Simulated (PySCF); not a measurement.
# How long does PBE0 take for CH10GeOSi2?

CH10GeOSi2 (SMILES C[SiH2][SiH](O)[GeH3]) has 15 atoms, and is taken here as neutral and with spin multiplicity 1. An NMR calculation at the PBE0/pcSseg-1 level (173 basis functions) needed 22 s in PySCF, on 1 thread of an Arm Neoverse V1.

Neighbour distances include: Ge–Si 2.40 Å, Si–Si 2.34 Å, Si–O 1.68 Å, Si–C 1.88 Å. NMR calculations, computed with PySCF 2.14.0 (with in-house routines). Settings: density fitting. Each one ran with 1 thread of an Arm Neoverse V1.
- B97-2 (pcSseg-2, 361 functions): 75 s; mean C shielding 193.2 ppm, mean H shielding 28.79 ppm, HOMO–LUMO gap 6.47 eV
- PBE0 (pcSseg-1, 173 functions; also field gradients): 22 s; mean C shielding 195.1 ppm, mean H shielding 28.70 ppm, HOMO–LUMO gap 6.93 eV

No ratio is drawn from the two times, since the runs differ in settings.

Each time is the wall time of a single run on a host shared with other jobs, which makes it rough. Results belong to these settings; their convergence is not shown here.
